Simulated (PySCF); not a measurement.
How long does PBE0 take for C6H14BNO?

C6H14BNO has 23 atoms, and is taken here as neutral and with spin multiplicity 1. An NMR calculation at the PBE0/pcSseg-1 level (223 basis functions) took 3.2 min in PySCF, on 1 thread of an Intel Xeon at 2.5 GHz.

Neighbour distances include: C–O 1.21 Å, C–N 1.45 Å, C–C 1.34 to 1.51 Å, B–C 1.54 Å. No bond of normal length joins C4H7BO and C2H7N, which come within 2.16 Å. NMR calculations with field gradients and a triplet excitation, run with PySCF 2.14.0 (with in-house routines). Settings: density fitting. Hardware for each run: 1 thread of an Intel Xeon at 2.5 GHz.

Method  Basis                     Mean C shielding (ppm)  Mean H shielding (ppm)  HOMO–LUMO gap (eV)  Wall time  Notes
BP86    6-31G* (154 functions)    94.8                    28.37                   1.37                1.9 min    continuum solvent, water
PBE0    pcSseg-1 (223 functions)  80.8                    27.77                   3.74                3.2 min

No cost ratio is given, since the runs differ in settings.

Times are wall-clock times, each measured once on a host shared with other jobs, which makes it rough. The results hold for the settings shown, and need not be converged.
